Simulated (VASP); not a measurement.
# What PBE and r²SCAN cost for Ta2CoO6

The system is a crystal of composition Ta2CoO6. A run at the r²SCAN level (18 atoms, 6×6×3 k mesh) finished in 18 min in VASP, with 1 MPI rank on an Intel Xeon 6975P-C (Granite Rapids).

Cell: 18 atoms, space group P4_2/mnm, edges of 4.736, 4.736 and 9.171 Å, angles of 90°, 11.43 Å³ per atom. Single points with forces and stress, computed with VASP 6.6.1.

| Method | Basis | k mesh | Gap (eV) | Pressure (GPa) | Largest force (eV/Å) | Net moment (μB) | Wall time | Hardware | Notes |
| --- | --- | --- | --- | --- | --- | --- | --- | --- | --- |
| PBE+U | PAW (Co, O, Ta_pv), 600 eV | 3×3×2 | 2.83 | 5.6 | 0.242 | 6.00 | 5.5 min | 1 MPI rank, Intel Xeon Platinum 8375C (Ice Lake) | U = 3.3 eV on Co; spin-polarised; also populations |
| r²SCAN | PAW (Co, O, Ta_pv), 520 eV | 6×6×3 | none | −4.1 | 0.723 | – | 18 min | 1 MPI rank, Intel Xeon 6975P-C (Granite Rapids) | no spin polarisation |

No ratio is drawn from the two times, since the runs differ in hardware and settings. The time of r²SCAN includes a first step with PBE, which took 8.7 min.

Each step of the r²SCAN run was launched with `mpirun -np 1 vasp_std > vasp.out`.

Each time is the wall time of a single run on a shared host, where other jobs can slow it. Gaps are read on the k mesh, which can miss the band edges. The results hold for the settings shown, and need not be converged.
